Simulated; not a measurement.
# What HF and r²SCAN cost for C2H4Li2O

C2H4Li2O has 9 atoms, and is taken here as neutral and with spin multiplicity 1. A run at the r²SCAN-D4/def2-SVP level (80 basis functions) finished in 0.78 s, on 1 thread of an AMD EPYC 9B45 (Zen 5). Every run below took under ten seconds.

Neighbour distances include: C–O 1.33 Å, C–C 1.33 Å, Li–O 1.63 to 1.86 Å, Li–C 2.40 Å. Single points, run with an electronic-structure code. Each run used 1 thread of an AMD EPYC 9B45 (Zen 5).

| Method | Basis | Energy (hartree) | Wall time | Notes |
| --- | --- | --- | --- | --- |
| r²SCAN-D4 | def2-SVP (80 functions) | −168.65380 | 0.78 s | no search from other starts |
| HF | STO-3G (29 functions) | −165.65467 | 0.10 s |  |

No ratio is drawn from the two times, since the runs differ in settings.

The r²SCAN-D4/def2-SVP run was launched with `dft run input.yaml --threads 1 --pin off --max-ram 2610MiB --events-out events.jsonl --progress --plain --runs-dir runs`.

Each time is the wall time of a single run on a shared host, where other jobs can slow it. The program was a development build of December 2026, and later builds may differ in speed. Unless noted, its times include a search for a lower state from other starts. The results hold for the settings shown, and need not be converged.
